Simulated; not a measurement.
# Timings for C4H7BF2O2: r²SCAN, CCSD(T) and more

C4H7BF2O2 (SMILES CC1=[O+]CC[B-](F)(F)O1) has 16 atoms, and is taken here as neutral and with spin multiplicity 1. A run at the CCSD(T)/def2-SVP level (161 basis functions) took 30 s, on 4 threads of an AMD EPYC 9R45 (Zen 5). Every run below took under a minute.

Neighbour distances include: C–O 1.24 to 1.47 Å, B–F 1.36 to 1.37 Å, B–O 1.69 Å, C–C 1.50 to 1.51 Å. Single points, computed with an electronic-structure code. Each one ran with 4 threads of an AMD EPYC 9R45 (Zen 5).

| Method | Basis | Energy (hartree) | Correlation energy (hartree) | Wall time | Notes |
| --- | --- | --- | --- | --- | --- |
| MP2 | def2-TZVPP (377 functions) | −530.94247 | −1.72092 | 6.3 s | 9 frozen orbitals |
| CCSD(T) | def2-SVP (161 functions) | −530.04313 | −1.44974 | 30 s | 9 frozen orbitals |

No cost ratio is given, since the runs differ in settings.

Another geometry was used too. Neighbour distances include: C–O 1.23 to 1.45 Å, B–F 1.35 to 1.37 Å, B–O 1.66 Å, C–C 1.50 to 1.52 Å. Single point, run with an electronic-structure code. Settings: def2-SVP (161 functions); no search from other starts. r²SCAN-D4 took 0.92 s on 4 threads of an AMD EPYC 9R45 (Zen 5). Result: energy −531.12027 hartree.

The CCSD(T)/def2-SVP run was launched with `dft run input.yaml --threads 4 --pin off --max-ram 7830MiB --events-out events.jsonl --progress --plain --runs-dir runs`.

Each time is the wall time of a single run on a shared host, where other jobs can slow it. The times of the program are those of a development build of December 2026. Unless noted, its times include a search for a lower state from other starts. The results hold for the settings shown, and need not be converged.
